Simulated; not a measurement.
# How long does r²SCAN take for CH4BLiSi?

CH4BLiSi (SMILES [Li][Si]BC) has 8 atoms, and is taken here as neutral and with spin multiplicity 3, which need not be its ground state. A run at the r²SCAN-D4/def2-SVP level (75 basis functions) finished in 3.9 s, on 1 thread of an Arm Neoverse V1. Every run below took under ten seconds.

Neighbour distances include: B–Si 1.91 Å, Li–Si 2.42 Å, B–C 1.60 Å, C–H 1.09 Å. Single points, computed with an electronic-structure code. Settings: unrestricted. Hardware for each run: 1 thread of an Arm Neoverse V1.

| Method | Basis | Energy (hartree) | Wall time | Notes |
| --- | --- | --- | --- | --- |
| r²SCAN-D4 | def2-SVP (75 functions) | −362.07385 | 3.9 s | no search from other starts |
| HF | STO-3G (28 functions) | −356.98137 | 0.60 s |  |

No cost ratio is given, since the runs differ in settings.

The r²SCAN-D4/def2-SVP run was launched with `dft run input.yaml --threads 1 --pin off --max-ram 2610MiB --events-out events.jsonl --progress --plain --runs-dir runs`.

Each time is the wall time of a single run on a shared host, where other jobs can slow it. The program was a development build of December 2026, and later builds may differ in speed. Unless noted, its times include a search for a lower state from other starts. The results hold for the settings shown, and need not be converged.
